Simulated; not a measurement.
# What PBE and HSE06 cost for Mo17HS36

The system is a supercell of composition Mo17HS36 with a charge of −2 per cell. A run at the HSE06 level (54 atoms, 1×1×1 shifted k mesh) needed 1.8 min, on one NVIDIA H100 GPU and 2 threads of an AMD EPYC 7R13 (Zen 3), building on an earlier run.

Cell: 54 atoms, edges of 9.367, 9.367 and 12.083 Å, angles of 90°, 90° and 120°, 17.00 Å³ per atom. Single points with forces, run with an electronic-structure code. Settings: a 1×1×1 shifted k mesh; spin-polarised; total moment held. Hardware for each run: one NVIDIA H100 GPU and 2 threads of an AMD EPYC 7R13 (Zen 3).

| Method | Basis | Gap (eV) | Largest force (eV/Å) | Net moment (μB) | Wall time | Notes |
| --- | --- | --- | --- | --- | --- | --- |
| PBE | PAW (an earlier set), 550 eV | 0.23 | 0.029 | 1.00 | 13 s |  |
| r²SCAN | PAW (an earlier set), 500 eV | 0.38 | 0.272 | 1.00 | 20 s |  |
| HSE06 | PAW (an earlier set), 420 eV | – | 0.603 | – | 1.8 min | started from an earlier run; also populations, field gradients and analysis of states |

No ratio to PBE is drawn for r²SCAN or HSE06, since the runs differ in settings. At one k point in this cell, the results of HSE06 may be off.

Times are wall-clock times, each measured once on a host shared with other jobs, which makes it rough. Other jobs may have used the GPU too. The program was a development build of December 2026, and later builds may differ in speed. With spin, its times can include a search for a lower state. Gaps lie between the cell's highest filled and lowest empty level on the k mesh. The 1×1×1 mesh is coarse, and a denser one would cost more. The results hold for the settings shown, and need not be converged.
